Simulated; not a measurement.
# How long does CCSD(T) take for C2H8FNSi3?

C2H8FNSi3 (SMILES C#C[SiH](F)N([SiH3])[SiH3]) has 15 atoms, and is taken here as neutral and with spin multiplicity 3, which need not be its ground state. A run at the CCSD(T)/def2-SVP level (150 basis functions) needed 1.9 min, on 4 threads of an Arm Neoverse V2.

Neighbour distances include: Si–F 1.64 Å, Si–N 1.73 to 1.77 Å, Si–C 1.86 Å, C–C 1.34 Å. Single points, run with an electronic-structure code. Settings: unrestricted. Each one ran with 4 threads of an Arm Neoverse V2.

| Method | Basis | Energy (hartree) | Correlation energy (hartree) | Wall time | Notes |
| --- | --- | --- | --- | --- | --- |
| MP2 | def2-TZVPP (362 functions) | −1102.27266 | −1.06716 | 57 s | 19 frozen orbitals |
| CCSD(T) | def2-SVP (150 functions) | −1101.55896 | −0.95478 | 1.9 min | 19 frozen orbitals |

No ratio is drawn from the two times, since the runs differ in settings.

The CCSD(T)/def2-SVP run was launched with `dft run input.yaml --threads 4 --pin off --max-ram 7830MiB --events-out events.jsonl --progress --plain --runs-dir runs`.

Times are wall-clock times, each measured once on a shared host, where other jobs can slow it. The times of the program are those of a development build of December 2026. Unless noted, its times include a search for a lower state from other starts. Results belong to these settings; their convergence is not shown here.
